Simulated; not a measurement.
# Timings for Mg8Al15BiO32: PBEsol and HSE06

The system is a supercell of composition Mg8Al15BiO32 with a charge of +1 per cell. A run at the HSE06 level (56 atoms, 1×1×1 shifted k mesh) finished in 68 s, on one NVIDIA H100 GPU and 2 threads of an AMD EPYC 7R13 (Zen 3). Every run below took under five minutes.

Cell: 56 atoms, edges of 8.106 Å, angles of 90°, 9.51 Å³ per atom. Single point with forces, populations and analysis of states, run with an electronic-structure code. Settings: plane waves to 420 eV with PAW; a 1×1×1 shifted k mesh; spin-polarised; symmetry off. HSE06 took 68 s on one NVIDIA H100 GPU and 2 threads of an AMD EPYC 7R13 (Zen 3). Result: gap 1.42 eV, largest force 0.339 eV/Å, net moment 1.00 μB.

Starting cell: 56 atoms, edges of 8.106 Å, angles of 90°, 9.51 Å³ per atom. Its atoms' positions may differ from those above. Relaxation of the atoms, computed with an electronic-structure code. Further output: populations. Settings: plane waves to 420 eV with PAW; a 1×1×1 shifted k mesh; spin-polarised; symmetry off. PBEsol took 26 s on one NVIDIA H100 GPU and 2 threads of an AMD EPYC 7R13 (Zen 3). Result: gap 0.34 eV, net moment 1.00 μB.

The HSE06 run was launched with `dft run in.yaml --threads 2 --pin off --max-ram 20900MiB --runs-dir r --events-out ev --progress --plain --backend cuda --devices 0, --max-vram 18GiB`.

Times are wall-clock times, each measured once on a shared host, where other jobs can slow it. Other jobs may have used the GPU too. The times of the program are those of a development build of December 2026. With spin, its times can include a search for a lower state. Gaps lie between the cell's highest filled and lowest empty level on the k mesh. The 1×1×1 mesh is coarse, and a denser one would cost more. Results belong to these settings; their convergence is not shown here.
